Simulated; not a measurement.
# The cost of calculations on C2H3AlFLi

C2H3AlFLi has 8 atoms, and is taken here as neutral and with spin multiplicity 1. A run at the r²SCAN-D4/def2-SVP level (84 basis functions) took 2.1 s, on 2 threads of an Intel Xeon at 2.5 GHz (Skylake/Cascade Lake). Every run below took under ten seconds.

Neighbour distances include: Al–F 1.65 Å, Al–C 2.02 Å, Li–Al 2.60 Å, C–C 1.21 Å. Single points, computed with an electronic-structure code. Each one ran with 2 threads of an Intel Xeon at 2.5 GHz (Skylake/Cascade Lake).

| Method | Basis | Energy (hartree) | Wall time | Notes |
| --- | --- | --- | --- | --- |
| r²SCAN-D4 | def2-SVP (84 functions) | −427.50549 | 2.1 s | no search from other starts |
| HF | STO-3G (32 functions) | −420.93709 | 0.31 s |  |

No cost ratio is given, since the runs differ in settings.

The r²SCAN-D4/def2-SVP run was launched with `dft run input.yaml --threads 2 --pin off --max-ram 4350MiB --events-out events.jsonl --progress --plain --runs-dir runs`.

Times are wall-clock times, each measured once on a host shared with other jobs, which makes it rough. The times of the program are those of a development build of December 2026. Unless noted, its times include a search for a lower state from other starts. Results belong to these settings; their convergence is not shown here.
